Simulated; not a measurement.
The cost of calculations on Bi3

Bi3 has 3 atoms, and is taken here with a charge of −1 and with spin multiplicity 1. A run at the CCSD(T)/def2-TZVPPD level (168 basis functions) needed 2.5 min, on 4 threads of an Arm Neoverse N1, building on an earlier run. Every run below took under five minutes.

Neighbour distances: Bi–Bi 2.85 to 3.25 Å. Single points, computed with an electronic-structure code. Settings: no search from other starts; core potential. Hardware for each run: 4 threads of an Arm Neoverse N1.

Method        Basis                        Energy (hartree)  Correlation energy (hartree)  HOMO–LUMO gap (eV)  Wall time  Notes
BLYP-D4       def2-TZVPD (168 functions)   −643.98190        –                             0.16                3.3 s      started from an earlier run
PBE-D4        def2-TZVPD (168 functions)   −644.15043        –                             0.17                2.8 s      started from an earlier run
r²SCAN-D4     def2-TZVPD (168 functions)   −644.35127        –                             0.25                6.5 s      started from an earlier run
CAM-B3LYP-D4  def2-TZVPD (168 functions)   −643.95236        –                             2.84                6.0 s      started from an earlier run
ωB97M-V       def2-TZVPD (168 functions)   −643.82421        –                             4.21                41 s       started from an earlier run
ωB97X-V       def2-TZVPD (168 functions)   −643.93342        –                             4.30                31 s       started from an earlier run
PBE0-DH       def2-SVPD (96 functions)     −643.63419        –                             –                   3.8 s      12 frozen orbitals
MP2           def2-TZVPD (168 functions)   −642.10033        −1.32965                      –                   19 s       12 frozen orbitals; started from an earlier run
RPA@PBE       def2-TZVPD (168 functions)   −642.33558        −1.61329                      –                   16 s       12 frozen orbitals; started from an earlier run
CCSD(T)       def2-TZVPPD (168 functions)  −642.02380        −1.25312                      –                   2.5 min    12 frozen orbitals; started from an earlier run

No ratio to PBE-D4/def2-TZVPD is drawn for the higher levels, because of different settings or a start from an earlier run. The highest filled level lies above zero in at least one run, where the extra charge is then held only by the finite basis.

The CCSD(T)/def2-TZVPPD run was launched with:
    dft run in.yaml --threads 4 --pin off --events-out ev --progress --plain --max-ram 3916MiB

Times are wall-clock times, each measured once on a shared host, where other jobs can slow it. The times of the program are those of a development build of December 2026. The results hold for the settings shown, and need not be converged.
